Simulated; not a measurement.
# Timings for Sn4Cl4: PBE, RPA@PBE and more

Sn4Cl4 has 8 atoms, and is taken here as neutral and with spin multiplicity 1. A run at the RPA@PBE/def2-SVP level (176 basis functions) finished in 16 s, on 4 threads of an Arm Neoverse N1, building on an earlier run. Every run below took under five minutes.

Neighbour distances: Sn–Sn 3.05 to 3.35 Å, Sn–Cl 2.59 to 2.94 Å. Single points, computed with an electronic-structure code. Settings: no search from other starts; core potential; started from an earlier run. Each one ran with 4 threads of an Arm Neoverse N1.
- PBE-D4 (def2-SVP, 176 functions): 5.5 s; energy −2697.01914 hartree, HOMO–LUMO gap 1.61 eV
- r²SCAN-D4 (def2-TZVP, 348 functions): 32 s; energy −2698.59900 hartree, HOMO–LUMO gap 1.78 eV
- PBE0-D4 (def2-SVP, 176 functions): 11 s; energy −2697.18130 hartree, HOMO–LUMO gap 2.87 eV
- B2PLYP (def2-TZVP, 348 functions; 36 frozen orbitals): 59 s; energy −2697.03052 hartree
- MP2 (def2-SVP, 176 functions; 36 frozen orbitals): 12 s; energy −2691.99172 hartree, correlation energy −0.91845 hartree
- RPA@PBE (def2-SVP, 176 functions; 36 frozen orbitals): 16 s; energy −2692.47314 hartree, correlation energy −1.50387 hartree

No ratio to PBE-D4/def2-SVP is drawn for the higher levels, because of different settings or a start from an earlier run.

The RPA@PBE/def2-SVP run was launched with `dft run in.yaml --threads 4 --pin off --events-out ev --progress --plain --max-ram 4787MiB`.

Each time is the wall time of a single run on a shared host, where other jobs can slow it. The program was a development build of December 2026, and later builds may differ in speed. Results belong to these settings; their convergence is not shown here.
